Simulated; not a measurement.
# What PBE and HSE06 cost for YTi7O15

The system is a supercell of composition YTi7O15 with a charge of +1 per cell. A run at the HSE06 level (23 atoms, 1×1×1 shifted k mesh) needed 8.8 s, on 8 threads of an Intel Xeon 6975P-C (Granite Rapids), building on an earlier run.

Cell: 23 atoms, edges of 7.597, 7.597 and 5.545 Å, angles of 110°, 110° and 90°, 12.17 Å³ per atom. Single points with forces, run with an electronic-structure code. Settings: a 1×1×1 shifted k mesh; no spin polarisation. Each run used 8 threads of an Intel Xeon 6975P-C (Granite Rapids).
- PBE (plane waves to 550 eV with PAW (an earlier set)): 1.5 s; gap 3.16 eV, largest force 0.015 eV/Å
- r²SCAN (plane waves to 500 eV with PAW (an earlier set)): 2.4 s; gap 3.54 eV, largest force 0.224 eV/Å
- HSE06 (plane waves to 420 eV with PAW (an earlier set); started from an earlier run; also populations and analysis of states): 8.8 s; gap 4.77 eV, largest force 0.465 eV/Å

No ratio to PBE is drawn for r²SCAN or HSE06, since the runs differ in settings.

The HSE06 run was launched with `dft run input.yaml --threads 8 --pin off --max-ram 19783MiB --backend cpu --events-out ev --progress --plain --runs-dir out`.

Times are wall-clock times, each measured once on a shared host, where other jobs can slow it. The program was a development build of December 2026, and later builds may differ in speed. Gaps lie between the cell's highest filled and lowest empty level on the k mesh. The 1×1×1 mesh is coarse, and a denser one would cost more. The results hold for the settings shown, and need not be converged.
